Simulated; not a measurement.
# How long does CCSD(T) take for AlSiPH6O?

AlSiPH6O (SMILES [OH][AlH][SiH2]P) has 10 atoms, and is taken here as neutral and with spin multiplicity 1. A run at the CCSD(T)/def2-TZVPP level (241 basis functions) needed 7.9 min, on 2 threads of an Arm Neoverse V1. Every run below took under ten minutes.

Neighbour distances include: Si–P 2.28 Å, Al–Si 2.44 Å, Al–O 1.70 Å, P–H 1.42 Å. Single points, run with an electronic-structure code. Each run used 2 threads of an Arm Neoverse V1.

| Method | Basis | Energy (hartree) | Correlation energy (hartree) | HOMO–LUMO gap (eV) | Dipole (D) | Wall time | Notes |
| --- | --- | --- | --- | --- | --- | --- | --- |
| BLYP-D4 | def2-TZVPP (241 functions) | −952.21459 | – | 3.70 | – | 3.4 s |  |
| revPBE-D4 | def2-TZVPP (241 functions) | −952.03799 | – | 3.76 | – | 3.3 s |  |
| B97M-V | def2-TZVPP (241 functions) | −951.98164 | – | 4.07 | – | 16 s |  |
| r²SCAN-D4 | def2-TZVPP (241 functions) | −952.10339 | – | 4.12 | 1.82 | 8.0 s | also forces |
| HSE06-D4 | def2-TZVPP (241 functions) | −951.75307 | – | 4.67 | – | 5.5 s |  |
| LC-ωPBE | def2-TZVPP (241 functions) | −951.89837 | – | 9.86 | – | 4.2 s |  |
| PBE0-D4 | def2-TZVPP (241 functions) | −951.77702 | – | 5.42 | – | 5.0 s |  |
| B2PLYP | def2-TZVPP (241 functions) | −951.80470 | – | – | – | 8.5 s | 16 frozen orbitals |
| MP2 | def2-QZVPP (447 functions) | −950.74413 | −0.65113 | – | – | 29 s | 16 frozen orbitals |
| RPA@PBE | def2-TZVPP (241 functions) | −951.07506 | −1.07095 | – | – | 7.5 s | 16 frozen orbitals |
| CCSD(T) | def2-TZVPP (241 functions) | −950.74623 | −0.68289 | – | – | 7.9 min | 16 frozen orbitals |

At the same numerical settings on the same kind of machine, B2PLYP/def2-TZVPP took about 2.5 times as long as BLYP-D4/def2-TZVPP, RPA@PBE/def2-TZVPP about 2.2 times and CCSD(T)/def2-TZVPP about 140 times. No ratio to BLYP-D4/def2-TZVPP is drawn for r²SCAN-D4/def2-TZVPP or MP2/def2-QZVPP, since the runs differ in settings.

The CCSD(T)/def2-TZVPP run was launched with `dft run in.yaml --threads 2 --pin off --events-out ev --progress --plain --max-ram 4352MiB`.

Times are wall-clock times, each measured once on a host shared with other jobs, which makes it rough. The times of the program are those of a development build of December 2026. Unless noted, its times include a search for a lower state from other starts. Results belong to these settings; their convergence is not shown here.
